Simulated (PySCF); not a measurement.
# What PBE0 and B3LYP cost for C6H13BO2

C6H13BO2 (SMILES CCCC1CCOBO1) has 22 atoms, and is taken here as neutral and with spin multiplicity 1. An NMR calculation at the B3LYP/pcSseg-1 level (218 basis functions) finished in 30 s in PySCF, on 1 thread of an Intel Xeon 6975P-C (Granite Rapids). Every run below took under a minute.

Neighbour distances include: C–O 1.41 to 1.42 Å, B–O 1.36 Å, C–C 1.52 Å, C–H 1.10 to 1.11 Å. NMR calculations, computed with PySCF 2.14.0 (with in-house routines). Settings: pcSseg-1 (218 functions); density fitting. Each run used 1 thread of an Intel Xeon 6975P-C (Granite Rapids).

| Method | Mean C shielding (ppm) | Mean H shielding (ppm) | HOMO–LUMO gap (eV) | Wall time | Notes |
| --- | --- | --- | --- | --- | --- |
| B3LYP | 135.6 | 29.29 | 8.55 | 30 s |  |
| PBE0 | 142.3 | 29.19 | 9.08 | 30 s | also field gradients |

No cost ratio is given, since the runs differ in settings.

Each time is the wall time of a single run on a shared host, where other jobs can slow it. The results hold for the settings shown, and need not be converged.
